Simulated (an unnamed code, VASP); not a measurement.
# Timings for LaPt2: PBE and r²SCAN

The system is a crystal of composition LaPt2. A run at the r²SCAN level (3 atoms, 7×7×7 k mesh) took 3.3 min in VASP, with 1 MPI rank on an Intel Xeon Platinum 8481C (Sapphire Rapids).

Starting cell: 3 atoms, space group Fm-3m, edges of 4.308 Å, angles of 60°, 18.85 Å³ per atom. Relaxation of cell and atoms, computed with the unnamed code. Settings: plane waves to 420 eV with PAW; a 6×6×6 k mesh; no spin polarisation; PBE. Result: relaxed volume 25.83 Å³/atom, no gap.

Another cell: 3 atoms, space group Fm-3m, edges of 4.288 Å, angles of 60°, 18.58 Å³ per atom. Single point, computed with VASP 6.6.1. Settings: plane waves to 550 eV with PAW (La, Pt); a 7×7×7 k mesh; no spin polarisation. r²SCAN took 3.3 min with 1 MPI rank on an Intel Xeon Platinum 8481C (Sapphire Rapids). Result: no gap, pressure 52.6 GPa.

The time of r²SCAN includes a first step with PBE, which took 64 s.

Each step of the r²SCAN run was launched with `mpirun -np 1 vasp_std > vasp.out`.

Times are wall-clock times, each measured once on a shared host, where other jobs can slow it. Results belong to these settings; their convergence is not shown here.
